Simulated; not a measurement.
Timings for B18O26: LDA, HSE06 and more

The system is a supercell of composition B18O26. A run at the HSE06 level (44 atoms, 1×1×1 shifted k mesh) needed 22 s, on 8 threads of an Arm Neoverse V2. Every run below took under a minute.

Cell: 44 atoms, edges of 7.531, 7.531 and 8.366 Å, angles of 90°, 90° and 120°, 9.34 Å³ per atom. Single points with forces, run with an electronic-structure code. Settings: a 1×1×1 shifted k mesh; no spin polarisation.

Method  Basis                         Gap (eV)  Largest force (eV/Å)  Wall time  Hardware
LDA     PAW (an earlier set), 420 eV  4.50      0.343                 1.5 s      1 × NVIDIA H100 + 2 threads, AMD EPYC 7R13 (Zen 3)
r²SCAN  PAW (an earlier set), 500 eV  5.30      0.216                 2.9 s      1 × NVIDIA H100 + 2 threads, AMD EPYC 7R13 (Zen 3)
HSE06   PAW (an earlier set), 420 eV  6.36      0.371                 22 s       8 threads, Arm Neoverse V2
HSE06   PAW (an earlier set), 420 eV  6.36      0.371                 13 s       1 × NVIDIA H100 + 2 threads, AMD EPYC 7R13 (Zen 3)

No ratio to LDA is drawn for r²SCAN, HSE06 (CPU) or HSE06 (GPU), because of different hardware or settings or a GPU on a shared host. The gap is 1.86 eV wider with HSE06 (CPU) than with LDA.

The HSE06 (CPU) run was launched with:
    dft run input.yaml --threads 8 --pin off --max-ram 19783MiB --backend cpu --events-out ev --progress --plain --runs-dir out

Each time is the wall time of a single run on a shared host, where other jobs can slow it. Other jobs may have used the GPU too. The times of the program are those of a development build of December 2026. Gaps lie between the cell's highest filled and lowest empty level on the k mesh. The 1×1×1 mesh is coarse, and a denser one would cost more. Results belong to these settings; their convergence is not shown here.
